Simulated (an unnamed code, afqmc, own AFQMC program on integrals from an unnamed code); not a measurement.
# AuSi: results and run times by method

AuSi has 2 atoms, and is taken here with a charge of +1 and with spin multiplicity 5, which need not be its ground state. A run at the CCSDT(Q)/def2-SVP level (50 basis functions) took 43 s in the unnamed code, on 1 thread of an AMD EPYC 9B14.

Neighbour distances: Au–Si 2.29 Å. Single points, computed with the unnamed code. Settings: unrestricted; core potential.

| Method | Basis | Energy (hartree) | Correlation energy (hartree) | Wall time | Hardware | Notes |
| --- | --- | --- | --- | --- | --- | --- |
| PBE | def2-SVP (50 functions) | −424.50566 | – | 5.5 s | 1 thread, AMD EPYC 9B14 |  |
| revPBE | def2-SVP (50 functions) | −424.64627 | – | 4.3 s | 1 thread, AMD EPYC 9B14 |  |
| r²SCAN | def2-SVP (50 functions) | −424.65145 | – | 11 s | 1 thread, AMD EPYC 9B14 | also forces |
| HF | def2-SVP (50 functions) | −423.20176 | – | 1.2 s | 1 thread, AMD EPYC 9B14 |  |
| B3LYP | def2-SVP (50 functions) | −424.67163 | – | 1.8 s | 1 thread, AMD EPYC 9B14 |  |
| PBE0 | def2-SVP (50 functions) | −424.48823 | – | 1.9 s | 1 thread, AMD EPYC 9B14 | also forces |
| ωB97M-V | def2-SVP (50 functions) | −424.49626 | – | 8.0 s | 1 thread, AMD EPYC 9B14 | also forces |
| B2PLYP | def2-SVP (50 functions) | −424.24389 | – | 2.5 s | 1 thread, AMD EPYC 9B14 | 9 frozen orbitals |
| MP2 | def2-SVP (50 functions) | −423.47690 | −0.27515 | 2.0 s | 1 thread, AMD EPYC 9B14 | 9 frozen orbitals; also forces |
| RPA@PBE | def2-SVP (50 functions) | −423.59212 | −0.41801 | 6.5 s | 1 thread, AMD EPYC 9B14 | 9 frozen orbitals |
| CCSD | def2-SVP (50 functions) | −423.55571 | −0.35396 | 16 s | 1 thread, AMD EPYC 9B14 | no frozen orbitals |
| CCSD(T) | def2-SVP (50 functions) | −423.48225 | −0.28050 | 11 s | 1 thread, AMD EPYC 9B14 | 9 frozen orbitals; also forces |
| CCSD(T) | def2-TZVPP (98 functions) | −423.70869 | −0.39884 | 27 s | 1 × NVIDIA H100 + 1 thread, AMD EPYC 7R13 (Zen 3) | 9 frozen orbitals |
| CCSDT(Q) | def2-SVP (50 functions) | −423.48328 | −0.28152 | 43 s | 1 thread, AMD EPYC 9B14 | 9 frozen orbitals |

No ratio to PBE/def2-SVP is drawn for the higher levels, because of different hardware or settings or searches for a lower state. CCSDT(Q)/def2-SVP lies 1.03 millihartree below CCSD(T)/def2-SVP. A busy host probably lengthened the run of CCSD(T)/def2-TZVPP.

The geometry is the same as above. Single point, computed with afqmc (an in-house AFQMC program). Settings: def2-TZVP (77 functions); unrestricted; 14 correlated electrons; integrals made beforehand. AFQMC/CISD (phaseless, with the CISD trial state; statistical error 0.16 millihartree) result: energy −423.62879 hartree.

The CCSDT(Q)/def2-SVP run was launched with `dft run in.yaml --threads 1 --pin off --events-out ev --progress --plain --max-ram 2393MiB`.

Each time is the wall time of a single run on a host shared with other jobs, which makes it rough. Other jobs may have used the GPU too. The times of the unnamed code are those of a development build of December 2026. Unless noted, its times include a search for a lower state from other starts. The results hold for the settings shown, and need not be converged.
